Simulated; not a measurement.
# The cost of calculations on ZnGa31P32

The system is a supercell of composition ZnGa31P32 with a charge of −1 per cell. A run at the HSE06 level (64 atoms, 1×1×1 shifted k mesh) needed 22 s, on one NVIDIA GB200 GPU and 8 threads of an Arm Neoverse V2. Every run below took under five minutes.

Cell: 64 atoms, edges of 10.877 Å, angles of 90°, 20.11 Å³ per atom. Single points with forces, populations and analysis of states, computed with an electronic-structure code. Settings: a 1×1×1 shifted k mesh; no spin polarisation; symmetry off.
- LDA (plane waves to 420 eV with PAW): 7.4 s on one NVIDIA H100 GPU and 2 threads of an AMD EPYC 7R13 (Zen 3); gap 1.81 eV, largest force 0.023 eV/Å
- PBE (plane waves to 420 eV with PAW): 7.5 s on one NVIDIA H100 GPU and 2 threads of an AMD EPYC 7R13 (Zen 3); gap 1.97 eV, largest force 0.053 eV/Å
- r²SCAN (plane waves to 500 eV with PAW): 13 s on one NVIDIA H100 GPU and 2 threads of an AMD EPYC 7R13 (Zen 3); gap 2.32 eV, largest force 0.131 eV/Å
- HSE06 (plane waves to 420 eV with PAW): 22 s on one NVIDIA GB200 GPU and 8 threads of an Arm Neoverse V2; gap 2.79 eV, largest force 0.223 eV/Å
- PBE0 (plane waves to 420 eV with PAW): 69 s on one NVIDIA H100 GPU and 2 threads of an AMD EPYC 7R13 (Zen 3); gap 3.48 eV, largest force 0.228 eV/Å

No ratio to PBE is drawn for r²SCAN, HSE06 or PBE0, because of different hardware or settings or a GPU on a shared host. From PBE to HSE06 the gap goes from 1.97 to 2.79 eV.

The HSE06 run was launched with `dft run in.yaml --threads 8 --pin off --max-ram 118750MiB --runs-dir r --events-out ev --progress --plain --backend cuda --devices 0, --max-vram 170GiB`.

Times are wall-clock times, each measured once on a shared host, where other jobs can slow it. Other jobs may have used the GPU too. The times of the program are those of a development build of December 2026. Gaps lie between the cell's highest filled and lowest empty level on the k mesh. Results belong to these settings; their convergence is not shown here.
